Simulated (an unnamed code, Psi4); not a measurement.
# C7H14 at 11 levels of theory: results, times and hardware

C7H14 has 21 atoms, and is taken here with a charge of +1 and with spin multiplicity 2. A run at the CCSD(T)/def2-TZVPP level (413 basis functions) finished in 8.4 min in the unnamed code, on one NVIDIA H100 GPU and 2 threads of an AMD EPYC 7R13 (Zen 3).

Neighbour distances: C–C 1.52 to 1.53 Å, C–H 1.09 to 1.10 Å. Single points, computed with the unnamed code. Settings: unrestricted. Hardware for each run: one NVIDIA H100 GPU and 2 threads of an AMD EPYC 7R13 (Zen 3).

| Method | Basis | Energy (hartree) | Correlation energy (hartree) | Wall time | Notes |
| --- | --- | --- | --- | --- | --- |
| PBE-D4 | def2-TZVPP (413 functions) | −274.55599 | – | 27 s |  |
| r²SCAN-D4 | def2-TZVPP (413 functions) | −274.76042 | – | 31 s |  |
| B3LYP-D4 | def2-TZVPP (413 functions) | −274.95657 | – | 40 s |  |
| PBE0-D4 | def2-TZVPP (413 functions) | −274.59435 | – | 24 s |  |
| ωB97M-V | def2-TZVPP (413 functions) | −274.75293 | – | 35 s |  |
| B2PLYP | def2-TZVPP (413 functions) | −274.64488 | – | 23 s | 7 frozen orbitals |
| MP2 | def2-QZVPP (819 functions) | −274.24429 | −1.26804 | 1.7 min | 7 frozen orbitals |
| CCSD(T) | def2-TZVPP (413 functions) | −274.29279 | −1.32933 | 8.4 min | 7 frozen orbitals |

No ratio to PBE-D4/def2-TZVPP is drawn for the higher levels, because of different settings or searches for a lower state. The T1 diagnostic reaches 0.047, so coupled cluster is less dependable here than usual. A busy host probably lengthened the runs of r²SCAN-D4/def2-TZVPP, PBE0-D4/def2-TZVPP and MP2/def2-QZVPP.

Neighbour distances: C–C 1.52 to 1.53 Å, C–H 1.09 to 1.10 Å. Single points, computed with Psi4 1.11. Settings: def2-TZVP (301 functions); unrestricted; density fitting.

| Method | Energy (hartree) | Correlation energy (hartree) | Notes |
| --- | --- | --- | --- |
| PBE | −274.53726 | – | also forces |
| HF | −272.96201 | – | also forces |
| ωB97X-V | −274.81247 | – |  |
| B2PLYP | −274.60701 | – | 7 frozen orbitals; density fitting for correlation |
| MP2 | −274.11920 | −1.15719 | 7 frozen orbitals; density fitting for correlation |

No ratio to PBE is drawn for ωB97X-V, B2PLYP or MP2, since the runs differ in hardware or settings.

The CCSD(T)/def2-TZVPP run was launched with `dft run in.yaml --threads 2 --pin off --events-out ev --progress --plain --max-ram 32768MiB --backend cuda --devices 0, --max-vram 18GiB`.

Each time is the wall time of a single run on a host shared with other jobs, which makes it rough. Other jobs may have used the GPU too. The unnamed code was a development build of December 2026, and later builds may differ in speed. Unless noted, its times include a search for a lower state from other starts. The results hold for the settings shown, and need not be converged.
